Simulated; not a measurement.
What PBEsol and HSE06 cost for Ta36N61

The system is a supercell of composition Ta36N61. A run at the HSE06 level (97 atoms, 1×1×1 k mesh) took 64 s, on one NVIDIA H100 GPU and 4 threads of an AMD EPYC 7R13 (Zen 3), building on an earlier run. Every run below took under five minutes.

Cell: 97 atoms, edges of 11.632, 10.924 and 10.235 Å, angles of 90°, 90° and 110.8°, 12.53 Å³ per atom. Single points with forces, computed with an electronic-structure code. Settings: spin-polarised; total moment held. Each one ran with one NVIDIA H100 GPU and 4 threads of an AMD EPYC 7R13 (Zen 3).

Method  Basis                         k mesh         Gap (eV)  Largest force (eV/Å)  Net moment (μB)  Wall time  Notes
PBEsol  PAW (an earlier set), 420 eV  2×2×2 shifted  0.52      0.326                 1.00             30 s       started from an earlier run; also populations, field gradients and analysis of states
r²SCAN  PAW (an earlier set), 500 eV  1×1×1          0.97      0.356                 1.00             4.8 s
HSE06   PAW (an earlier set), 420 eV  1×1×1          1.79      0.458                 1.00             64 s       started from an earlier run; also populations, field gradients and analysis of states

No ratio to PBEsol is drawn for r²SCAN or HSE06, since the runs differ in settings.

Each time is the wall time of a single run on a shared host, where other jobs can slow it. Other jobs may have used the GPU too. The times of the program are those of a development build of December 2026. With spin, its times can include a search for a lower state. Gaps lie between the cell's highest filled and lowest empty level on the k mesh. Results belong to these settings; their convergence is not shown here.
